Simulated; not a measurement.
# What PBE and r²SCAN cost for WCo5

The system is a crystal of composition WCo5. A run at the r²SCAN level (6 atoms, 14×14×4 k mesh) needed 12 min, on 1 thread of an AMD EPYC (Zen 3).

Cell: 6 atoms, space group P4/mmm, edges of 2.611, 2.611 and 10.353 Å, angles of 90°, 11.77 Å³ per atom. Single points with forces, stress, bands on a path, DOS, Bader charges and populations, run with an electronic-structure code. Settings: a 14×14×4 k mesh; spin-polarised. Each run used 1 thread of an AMD EPYC (Zen 3).
- PBE (plane waves to 420 eV with PAW; started from an earlier run; also fields on a grid): 4.6 min; no gap, pressure 0.0 GPa, largest force 0.001 eV/Å, net moment 7.40 μB
- r²SCAN (plane waves to 500 eV with PAW): 12 min; no gap, pressure −1.5 GPa, largest force 0.230 eV/Å, net moment 8.79 μB

No ratio is drawn from the two times, since the runs differ in settings.

The r²SCAN run was launched with `dft run input.yaml --threads 1 --pin off --max-ram 2560MiB --backend cpu --events-out ev --progress --plain --runs-dir out`.

Times are wall-clock times, each measured once on a shared host, where other jobs can slow it. The program was a development build of December 2026, and later builds may differ in speed. With spin, its times can include a search for a lower state. Some runs may not have reached the lowest state. The results hold for the settings shown, and need not be converged.
